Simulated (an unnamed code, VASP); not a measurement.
# The cost of calculations on ScPtSi

The system is a crystal of composition ScPtSi. A run at the r²SCAN level (12 atoms, 5×9×5 k mesh) finished in 30 min in VASP, with 1 MPI rank on an Intel Xeon (Emerald Rapids).

Starting cell: 12 atoms, space group Pnma, edges of 6.608, 4.148 and 7.268 Å, angles of 90°, 16.60 Å³ per atom. Relaxation of cell and atoms, run with the unnamed code. Settings: plane waves to 420 eV with PAW; a 6×10×6 k mesh; no spin polarisation; PBE. Result: relaxed volume 16.78 Å³/atom, no gap.

Another cell: 12 atoms, space group Pnma, edges of 6.651, 3.944 and 7.623 Å, angles of 90°, 16.66 Å³ per atom. Single point with forces and stress, run with VASP 6.6.1. Settings: plane waves to 550 eV with PAW (Pt, Sc_sv, Si); a 5×9×5 k mesh; no spin polarisation. r²SCAN took 30 min with 1 MPI rank on an Intel Xeon (Emerald Rapids). Result: no gap, pressure −3.9 GPa, largest force 0.979 eV/Å.

The forces show that the atoms are well away from equilibrium. The time of r²SCAN includes a first step with PBE, which took 8.9 min.

Each step of the r²SCAN run was launched with `mpirun -np 1 vasp_std > vasp.out`.

Each time is the wall time of a single run on a host shared with other jobs, which makes it rough. The results hold for the settings shown, and need not be converged.
